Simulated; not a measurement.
# The cost of calculations on P2S7

The system is a periodic cell of composition P2S7. A run at the HSE06 level (18 atoms, 4×2×2 k mesh) finished in 45 s, on one NVIDIA H100 GPU and 4 threads of an AMD EPYC 7R13 (Zen 3).

Cell: 18 atoms, space group P-1, edges of 6.019, 6.498 and 11.100 Å, angles of 82.9°, 89.8° and 85.2°, 23.85 Å³ per atom. Single points with forces, stress and bands on a path, computed with an electronic-structure code. Settings: no spin polarisation. Each run used one NVIDIA H100 GPU and 4 threads of an AMD EPYC 7R13 (Zen 3).
- PBE (plane waves to 420 eV with PAW; 4×4×2 mesh; also fields on a grid): 7.1 s; gap 1.78 eV, pressure 2.4 GPa, largest force 0.351 eV/Å
- r²SCAN (plane waves to 500 eV with PAW; 4×4×2 mesh): 4.3 s; gap 2.04 eV, pressure 0.6 GPa, largest force 0.070 eV/Å
- HSE06 (plane waves to 420 eV with PAW; 4×2×2 mesh; also fields on a grid): 45 s; gap 2.73 eV, pressure 0.2 GPa, largest force 0.439 eV/Å
- PBE0 (plane waves to 420 eV with PAW; 4×2×2 mesh): 43 s; gap 3.46 eV, pressure 0.1 GPa, largest force 0.468 eV/Å

No ratio to PBE is drawn for r²SCAN, HSE06 or PBE0, since the runs differ in settings.

Starting cell: 18 atoms, space group P-1, edges of 5.995, 6.396 and 10.937 Å, angles of 83.2°, 90.6° and 85.1°, 23.05 Å³ per atom. Relaxation of cell and atoms, computed with an electronic-structure code. Settings: plane waves to 500 eV with PAW; a 4×4×2 k mesh; no spin polarisation. r²SCAN+rVV10 took 34 s on one NVIDIA H100 GPU and 4 threads of an AMD EPYC 7R13 (Zen 3). Result: relaxed volume 23.85 Å³/atom, gap 2.03 eV.

Each time is the wall time of a single run on a host shared with other jobs, which makes it rough. Other jobs may have used the GPU too. The program was a development build of December 2026, and later builds may differ in speed. Gaps are read on the k mesh, which can miss the band edges. Results belong to these settings; their convergence is not shown here.
